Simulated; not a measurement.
Timings for CH4AlLiO: PBE, CCSD(T) and more

CH4AlLiO has 8 atoms, and is taken here as neutral and with spin multiplicity 1. A run at the CCSD(T)/def2-TZVPP level (179 basis functions) finished in 26 s, on 2 threads of an Intel Xeon Platinum 8375C (Ice Lake). Every run below took under a minute.

Neighbour distances include: Al–O 1.85 Å, Li–Al 2.45 Å, C–O 1.25 Å, Al–H 1.60 to 1.71 Å. Single points, computed with an electronic-structure code. Settings: def2-TZVPP (179 functions). Each one ran with 2 threads of an Intel Xeon Platinum 8375C (Ice Lake).

Method     Energy (hartree)  Correlation energy (hartree)  HOMO–LUMO gap (eV)  Wall time  Notes
PBE-D4     −365.39925        –                             –                   3.4 s
r²SCAN-D4  −365.59309        –                             –                   4.2 s
B3LYP-D4   −365.72981        –                             –                   2.1 s
PBE0-D4    −365.41823        –                             2.07                2.2 s
ωB97M-V    −365.59582        –                             –                   7.0 s
CCSD(T)    −365.00852        −0.60571                      –                   26 s       7 frozen orbitals

On like hardware and at like settings, r²SCAN-D4 took about 1.3 times as long as PBE-D4, ωB97M-V about 2.1 times and CCSD(T) about 7.6 times. The T1 diagnostic reaches 0.061, so coupled cluster is less dependable here than usual.

The CCSD(T) run was launched with:
    dft run in.yaml --threads 2 --pin off --events-out ev --progress --plain --max-ram 4352MiB

Each time is the wall time of a single run on a host shared with other jobs, which makes it rough. The times of the program are those of a development build of December 2026. Unless noted, its times include a search for a lower state from other starts. Results belong to these settings; their convergence is not shown here.
